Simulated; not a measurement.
# How long does r²SCAN take for GeSi2H6?

GeSi2H6 (SMILES [SiH2+][SiH2][GeH2]) has 9 atoms, and is taken here with a charge of +1 and with spin multiplicity 2. A run at the r²SCAN-D4/def2-SVP level (98 basis functions) took 3.6 s, on 2 threads of an Arm Neoverse V2. Every run below took under ten seconds.

Neighbour distances: Ge–Si 2.44 Å, Si–Si 2.32 Å, Ge–H 1.55 Å, Si–H 1.47 Å. Single points, computed with an electronic-structure code. Settings: unrestricted. Hardware for each run: 2 threads of an Arm Neoverse V2.
- r²SCAN-D4 (def2-SVP, 98 functions; no search from other starts): 3.6 s; energy −2658.73386 hartree
- HF (STO-3G, 42 functions): 0.28 s; energy −2626.22810 hartree

No ratio is drawn from the two times, since the runs differ in settings.

The r²SCAN-D4/def2-SVP run was launched with `dft run input.yaml --threads 2 --pin off --max-ram 4350MiB --events-out events.jsonl --progress --plain --runs-dir runs`.

Each time is the wall time of a single run on a shared host, where other jobs can slow it. The times of the program are those of a development build of December 2026. Unless noted, its times include a search for a lower state from other starts. The results hold for the settings shown, and need not be converged.
